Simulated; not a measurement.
# The cost of calculations on C5H9NO

C5H9NO (SMILES CC(C)=CC(N)=O) has 16 atoms, and is taken here as neutral and with spin multiplicity 1. A run at the CCSD(T)/def2-SVP level (143 basis functions) took 29 s, on 4 threads of an Arm Neoverse V1. Every run below took under a minute.

Neighbour distances include: C–O 1.22 Å, C–N 1.37 Å, C–C 1.35 to 1.51 Å, N–H 1.01 Å. Single points, computed with an electronic-structure code. Each run used 4 threads of an Arm Neoverse V1.

| Method | Basis | Energy (hartree) | Correlation energy (hartree) | HOMO–LUMO gap (eV) | Dipole (D) | Wall time | Notes |
| --- | --- | --- | --- | --- | --- | --- | --- |
| PBE0 | def2-SVPD (215 functions) | −325.34125 | – | 6.36 | 3.43 | 5.4 s | also forces |
| MP2 | def2-TZVPP (343 functions) | −325.29361 | −1.26627 | – | – | 8.4 s | 7 frozen orbitals |
| CCSD(T) | def2-SVP (143 functions) | −324.78510 | −1.12533 | – | – | 29 s | 7 frozen orbitals |

No ratio to PBE0/def2-SVPD is drawn for MP2/def2-TZVPP or CCSD(T)/def2-SVP, since the runs differ in settings.

Another geometry was used too. Neighbour distances include: C–O 1.21 Å, C–N 1.36 Å, C–C 1.33 to 1.50 Å, N–H 1.00 to 1.01 Å. Single point, computed with an electronic-structure code. Settings: def2-SVP (143 functions); no search from other starts. r²SCAN-D4 took 1.8 s on 4 threads of an Arm Neoverse V1. Result: energy −325.50175 hartree.

The CCSD(T)/def2-SVP run was launched with `dft run input.yaml --threads 4 --pin off --max-ram 7830MiB --events-out events.jsonl --progress --plain --runs-dir runs`.

Each time is the wall time of a single run on a shared host, where other jobs can slow it. The times of the program are those of a development build of December 2026. Unless noted, its times include a search for a lower state from other starts. Results belong to these settings; their convergence is not shown here.
